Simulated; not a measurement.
# The cost of calculations on C5H6N2OSi

C5H6N2OSi (SMILES O=Cc1nccc([SiH3])n1) has 15 atoms, and is taken here as neutral and with spin multiplicity 1. A run at the CCSD(T)/def2-SVP level (160 basis functions) finished in 84 s, on 2 threads of an Intel Xeon at 2.7 GHz.

Neighbour distances include: Si–C 1.90 Å, C–O 1.20 Å, C–N 1.33 to 1.34 Å, C–C 1.40 to 1.50 Å. Single points, computed with an electronic-structure code. Hardware for each run: 2 threads of an Intel Xeon at 2.7 GHz.

| Method | Basis | Energy (hartree) | Correlation energy (hartree) | Wall time | Notes |
| --- | --- | --- | --- | --- | --- |
| MP2 | def2-TZVPP (374 functions) | −667.16575 | −1.50920 | 29 s | 13 frozen orbitals |
| CCSD(T) | def2-SVP (160 functions) | −666.45687 | −1.33134 | 84 s | 13 frozen orbitals |

No ratio is drawn from the two times, since the runs differ in settings.

Another geometry was used too. Neighbour distances include: Si–C 1.90 Å, C–O 1.20 Å, C–N 1.32 to 1.33 Å, C–C 1.39 to 1.49 Å. Single point, run with an electronic-structure code. Settings: def2-SVP (160 functions); no search from other starts. r²SCAN-D4 took 3.0 s on 2 threads of an Intel Xeon at 2.7 GHz. Result: energy −667.72318 hartree, HOMO–LUMO gap 2.99 eV.

The CCSD(T)/def2-SVP run was launched with `dft run input.yaml --threads 2 --pin off --max-ram 5220MiB --events-out events.jsonl --progress --plain --runs-dir runs`.

Times are wall-clock times, each measured once on a shared host, where other jobs can slow it. The times of the program are those of a development build of December 2026. Unless noted, its times include a search for a lower state from other starts. Results belong to these settings; their convergence is not shown here.
